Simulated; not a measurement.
# AlSnGeH5F: results and run times by method

AlSnGeH5F (SMILES [F][Al]([GeH3])[SnH2+]) has 9 atoms, and is taken here with a charge of +1 and with spin multiplicity 1. A run at the CCSD(T)/def2-SVP level (115 basis functions) needed 20 s, on 2 threads of an Arm Neoverse V2. Every run below took under a minute.

Neighbour distances include: Al–Sn 2.65 Å, Al–Ge 2.48 Å, Al–F 1.72 Å, Sn–H 1.71 Å. Single points, computed with an electronic-structure code. Settings: core potential. Each run used 2 threads of an Arm Neoverse V2.

| Method | Basis | Energy (hartree) | Correlation energy (hartree) | HOMO–LUMO gap (eV) | Wall time | Notes |
| --- | --- | --- | --- | --- | --- | --- |
| PBE0 | def2-TZVPD (238 functions) | −2635.95378 | – | 4.56 | 14 s | also forces |
| MP2 | def2-TZVPP (241 functions) | −2633.73740 | −0.88755 | – | 8.4 s | 19 frozen orbitals |
| CCSD(T) | def2-SVP (115 functions) | −2632.98872 | −0.62567 | – | 20 s | 19 frozen orbitals |

No ratio to PBE0/def2-TZVPD is drawn for MP2/def2-TZVPP or CCSD(T)/def2-SVP, since the runs differ in settings.

The CCSD(T)/def2-SVP run was launched with `dft run input.yaml --threads 2 --pin off --max-ram 4350MiB --events-out events.jsonl --progress --plain --runs-dir runs`.

Each time is the wall time of a single run on a host shared with other jobs, which makes it rough. The times of the program are those of a development build of December 2026. Unless noted, its times include a search for a lower state from other starts. The results hold for the settings shown, and need not be converged.
